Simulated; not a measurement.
# What r²SCAN and CCSD(T) cost for C4H7NSi

C4H7NSi (SMILES N#CC1CC1[SiH3]) has 13 atoms, and is taken here as neutral and with spin multiplicity 1. A run at the CCSD(T)/def2-SVP level (123 basis functions) needed 16 s, on 2 threads of an Intel Xeon Platinum 8375C (Ice Lake).

Neighbour distances include: Si–C 1.89 Å, C–N 1.17 Å, C–C 1.44 to 1.53 Å, Si–H 1.50 Å. Single points, run with an electronic-structure code. Each one ran with 2 threads of an Intel Xeon Platinum 8375C (Ice Lake).
- MP2 (def2-TZVPP, 295 functions; 10 frozen orbitals): 13 s; energy −499.93430 hartree, correlation energy −0.96494 hartree
- CCSD(T) (def2-SVP, 123 functions; 10 frozen orbitals): 16 s; energy −499.51236 hartree, correlation energy −0.87792 hartree

No ratio is drawn from the two times, since the runs differ in settings.

Another geometry was used too. Neighbour distances include: Si–C 1.89 Å, C–N 1.15 Å, C–C 1.42 to 1.52 Å, Si–H 1.46 to 1.47 Å. Single point, computed with an electronic-structure code. Settings: def2-SVP (123 functions); no search from other starts. r²SCAN-D4 took 2.4 s on 2 threads of an Intel Xeon Platinum 8375C (Ice Lake). Result: energy −500.42576 hartree, HOMO–LUMO gap 7.14 eV.

The CCSD(T)/def2-SVP run was launched with `dft run input.yaml --threads 2 --pin off --max-ram 5220MiB --events-out events.jsonl --progress --plain --runs-dir runs`.

Each time is the wall time of a single run on a shared host, where other jobs can slow it. The program was a development build of December 2026, and later builds may differ in speed. Unless noted, its times include a search for a lower state from other starts. Results belong to these settings; their convergence is not shown here.
